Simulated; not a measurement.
# CH7ClGeSi at 8 levels of theory: results, times and hardware

CH7ClGeSi (SMILES [CH3][GeH2][SiH2]Cl) has 11 atoms, and is taken here as neutral and with spin multiplicity 1. A run at the CCSD(T)/def2-TZVPP level (261 basis functions) took 3.8 min, on 4 threads of an Arm Neoverse V1. Every run below took under five minutes.

Neighbour distances include: Ge–Si 2.38 Å, Ge–C 1.96 Å, Si–Cl 2.07 Å, Ge–H 1.54 Å. Single points, computed with an electronic-structure code. Each run used 4 threads of an Arm Neoverse V1.

| Method | Basis | Energy (hartree) | Correlation energy (hartree) | HOMO–LUMO gap (eV) | Dipole (D) | Wall time | Notes |
| --- | --- | --- | --- | --- | --- | --- | --- |
| PBE-D4 | def2-TZVPP (261 functions) | −2868.39218 | – | 5.53 | 1.37 | 3.0 s | also forces |
| r²SCAN-D4 | def2-TZVPP (261 functions) | −2869.01586 | – | 6.11 | 1.41 | 6.5 s | also forces |
| PBE0-D4 | def2-TZVPP (261 functions) | −2868.52594 | – | 7.52 | – | 4.2 s |  |
| ωB97M-V | def2-TZVPP (261 functions) | −2868.90577 | – | 11.34 | 1.41 | 15 s | also forces |
| ωB97X-V | def2-TZVPP (261 functions) | −2868.79269 | – | 11.81 | – | 10 s |  |
| B2PLYP | def2-TZVPP (261 functions) | −2868.44140 | – | – | – | 7.0 s | 20 frozen orbitals |
| MP2 | def2-QZVPP (496 functions) | −2866.96576 | −1.06139 | – | – | 33 s | 20 frozen orbitals |
| CCSD(T) | def2-TZVPP (261 functions) | −2866.68238 | −0.84362 | – | – | 3.8 min | 20 frozen orbitals |

At the same numerical settings on the same kind of machine, r²SCAN-D4/def2-TZVPP took about 2.2 times as long as PBE-D4/def2-TZVPP, and ωB97M-V/def2-TZVPP about 5.0 times. No ratio to PBE-D4/def2-TZVPP is drawn for the other higher levels, since the runs differ in settings.

The CCSD(T)/def2-TZVPP run was launched with `dft run in.yaml --threads 4 --pin off --events-out ev --progress --plain --max-ram 10444MiB`.

Times are wall-clock times, each measured once on a host shared with other jobs, which makes it rough. The program was a development build of December 2026, and later builds may differ in speed. Unless noted, its times include a search for a lower state from other starts. The results hold for the settings shown, and need not be converged.
